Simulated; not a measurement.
# SnBi5O2 at 2 levels of theory: results, times and hardware

The system is a crystal of composition SnBi5O2. A run at the r²SCAN level (8 atoms, 12×12×2 k mesh) finished in 21 s, on 1 thread of an AMD EPYC 9R45 (Zen 5).

Cell: 8 atoms, space group P-3m1, edges of 3.404, 3.404 and 20.434 Å, angles of 90°, 90° and 120°, 25.63 Å³ per atom. Single points with forces and stress, computed with an electronic-structure code. Settings: no spin polarisation. Each one ran with 1 thread of an AMD EPYC 9R45 (Zen 5).

| Method | Basis | k mesh | Gap (eV) | Pressure (GPa) | Largest force (eV/Å) | Wall time |
| --- | --- | --- | --- | --- | --- | --- |
| PBE | PAW, 420 eV | 6×6×1 | none | 0.0 | 0.159 | 2.2 s |
| r²SCAN | PAW, 500 eV | 12×12×2 | none | −2.0 | 0.434 | 21 s |

No ratio is drawn from the two times, since the runs differ in settings.

The r²SCAN run was launched with `dft run input.yaml --threads 1 --pin off --max-ram 2560MiB --backend cpu --events-out ev --progress --plain --runs-dir out`.

Each time is the wall time of a single run on a host shared with other jobs, which makes it rough. The program was a development build of December 2026, and later builds may differ in speed. Results belong to these settings; their convergence is not shown here.
